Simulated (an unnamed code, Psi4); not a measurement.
How long does MP2 take for SnHOCl?

SnHOCl has 4 atoms, and is taken here as neutral and with spin multiplicity 1.

Neighbour distances: Sn–Cl 2.41 Å, Sn–O 2.01 Å, O–H 0.97 Å. Single points, run with the unnamed code. Settings: def2-SVP (63 functions); core potential. Each one ran with 1 thread of an Arm Neoverse V2.

Method     Energy (hartree)  Correlation energy (hartree)  Wall time  Notes
BLYP       −750.13198        –                             1.1 s
SVWN5      −747.84165        –                             0.58 s
r²SCAN     −750.20809        –                             2.8 s
HF         −748.15713        –                             0.54 s
B3LYP      −750.27989        –                             1.6 s
CAM-B3LYP  −750.16023        –                             1.7 s
ωB97M-V    −750.09930        –                             7.2 s
B2PLYP     −749.70614        –                             2.4 s      10 frozen orbitals
MP2        −748.56925        −0.41213                      0.68 s     10 frozen orbitals
RPA@PBE    −748.77264        −0.65774                      2.3 s      10 frozen orbitals
CCSD(T)    −748.60465        −0.44752                      2.2 s      10 frozen orbitals

At the same numerical settings on the same kind of machine, r²SCAN took about 2.6 times as long as BLYP, B3LYP about 1.5 times and B2PLYP about 2.2 times. No ratio to BLYP is drawn for some of the others, because of different settings or a very short run. MP2 gives 92 % of the correlation energy of CCSD(T).

Another geometry was used too. Neighbour distances: Sn–Cl 2.36 Å, Sn–O 1.97 Å, O–H 0.96 Å. Single points, computed with Psi4 1.11. Settings: density fitting; core potential. Each one ran with 2 threads of an AMD EPYC (Zen 3).

Method     Basis                       Energy (hartree)  Correlation energy (hartree)  HOMO–LUMO gap (eV)  Dipole (D)  Notes
PBE-D4     def2-TZVPP (137 functions)  −750.20305        –                             3.32                3.83
r²SCAN-D4  def2-TZVPP (137 functions)  −750.47909        –                             3.67                3.92
B3LYP-D4   def2-TZVPP (137 functions)  −750.56033        –                             4.70                4.07
MP2        def2-QZVPP (239 functions)  −749.44034        −0.99176                      –                   –           10 frozen orbitals; density fitting for correlation

No ratio to PBE-D4/def2-TZVPP is drawn for r²SCAN-D4/def2-TZVPP, B3LYP-D4/def2-TZVPP or MP2/def2-QZVPP, since the runs differ in settings.

The MP2/def2-QZVPP run was launched with:
    python run.py

Times are wall-clock times, each measured once on a host shared with other jobs, which makes it rough. The times of the unnamed code are those of a development build of December 2026. Unless noted, its times include a search for a lower state from other starts. The results hold for the settings shown, and need not be converged.
